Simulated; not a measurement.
# Timings for GeSi47C48: PBE, HSE06 and more

The system is a supercell of composition GeSi47C48 with a charge of +1 per cell. A run at the HSE06 level (96 atoms, 1×1×1 shifted k mesh) took 11 min, on 8 threads of an Arm Neoverse V1, building on an earlier run.

Cell: 96 atoms, edges of 10.718, 10.718 and 10.129 Å, angles of 90°, 90° and 120°, 10.50 Å³ per atom. Single points with forces, computed with an electronic-structure code. Settings: spin-polarised; total moment held. Each one ran with 8 threads of an Arm Neoverse V1.

| Method | Basis | k mesh | Gap (eV) | Largest force (eV/Å) | Net moment (μB) | Wall time | Notes |
| --- | --- | --- | --- | --- | --- | --- | --- |
| PBE | PAW (an earlier set), 420 eV | 2×2×2 shifted | none | 0.089 | 1.00 | 2.7 min | started from an earlier run; also populations, field gradients and analysis of states |
| r²SCAN | PAW (an earlier set), 500 eV | 1×1×1 shifted | 0.09 | 0.078 | 1.00 | 62 s |  |
| HSE06 | PAW (an earlier set), 420 eV | 1×1×1 shifted | – | 0.111 | – | 11 min | started from an earlier run; also populations, field gradients and analysis of states |

No ratio to PBE is drawn for r²SCAN or HSE06, since the runs differ in settings. At one k point in this cell, the results of HSE06 may be off.

The HSE06 run was launched with `dft run input.yaml --threads 8 --pin off --max-ram 19783MiB --backend cpu --events-out ev --progress --plain --runs-dir out`.

Times are wall-clock times, each measured once on a host shared with other jobs, which makes it rough. The times of the program are those of a development build of December 2026. With spin, its times can include a search for a lower state. Gaps lie between the cell's highest filled and lowest empty level on the k mesh. Results belong to these settings; their convergence is not shown here.
